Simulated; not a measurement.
# The cost of calculations on C10H7O3W

C10H7O3W has 21 atoms, and is taken here as neutral and with spin multiplicity 2. A run at the PBE0-D4/def2-SVP level (249 basis functions) took 50 s, on 4 threads of an Arm Neoverse V2. Every run below took under five minutes.

Neighbour distances: W–C 2.03 to 2.38 Å, C–O 1.14 to 1.15 Å, C–C 1.41 to 1.43 Å, C–H 1.09 Å. Single points, run with an electronic-structure code. Settings: def2-SVP (249 functions); unrestricted; no search from other starts; core potential. Hardware for each run: 4 threads of an Arm Neoverse V2.

| Method | Energy (hartree) | Wall time | Notes |
| --- | --- | --- | --- |
| PBE-D4 | −677.00138 | 40 s | started from an earlier run |
| r²SCAN-D4 | −677.34246 | 85 s | started from an earlier run |
| PBE0-D4 | −676.94435 | 50 s |  |

No ratio to PBE-D4 is drawn for r²SCAN-D4 or PBE0-D4, because of different settings or a start from an earlier run.

The PBE0-D4 run was launched with `dft run in.yaml --threads 4 --pin off --events-out ev --progress --plain --max-ram 6963MiB`.

Times are wall-clock times, each measured once on a shared host, where other jobs can slow it. The program was a development build of December 2026, and later builds may differ in speed. The results hold for the settings shown, and need not be converged.
